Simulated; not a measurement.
# C5H7BO: results and run times by method

C5H7BO (SMILES Bc1coc(C)c1) has 14 atoms, and is taken here as neutral and with spin multiplicity 1. A run at the CCSD(T)/def2-SVP level (133 basis functions) finished in 38 s, on 2 threads of an Arm Neoverse V1. Every run below took under a minute.

Neighbour distances include: C–O 1.34 to 1.38 Å, C–C 1.36 to 1.49 Å, B–C 1.52 Å, C–H 1.09 to 1.10 Å. Single points, computed with an electronic-structure code. Each run used 2 threads of an Arm Neoverse V1.

| Method | Basis | Energy (hartree) | Correlation energy (hartree) | Wall time | Notes |
| --- | --- | --- | --- | --- | --- |
| MP2 | def2-TZVPP (315 functions) | −294.17485 | −1.13349 | 15 s | 7 frozen orbitals |
| CCSD(T) | def2-SVP (133 functions) | −293.72755 | −1.01415 | 38 s | 7 frozen orbitals |

No cost ratio is given, since the runs differ in settings.

Another geometry was used too. Neighbour distances include: C–O 1.34 to 1.36 Å, C–C 1.36 to 1.49 Å, B–C 1.53 Å, C–H 1.07 to 1.09 Å. Single point, run with an electronic-structure code. Settings: def2-SVP (133 functions); no search from other starts. r²SCAN-D4 took 2.8 s on 2 threads of an Arm Neoverse V1. Result: energy −294.39382 hartree, HOMO–LUMO gap 3.61 eV.

The CCSD(T)/def2-SVP run was launched with `dft run input.yaml --threads 2 --pin off --max-ram 5220MiB --events-out events.jsonl --progress --plain --runs-dir runs`.

Each time is the wall time of a single run on a shared host, where other jobs can slow it. The times of the program are those of a development build of December 2026. Unless noted, its times include a search for a lower state from other starts. Results belong to these settings; their convergence is not shown here.
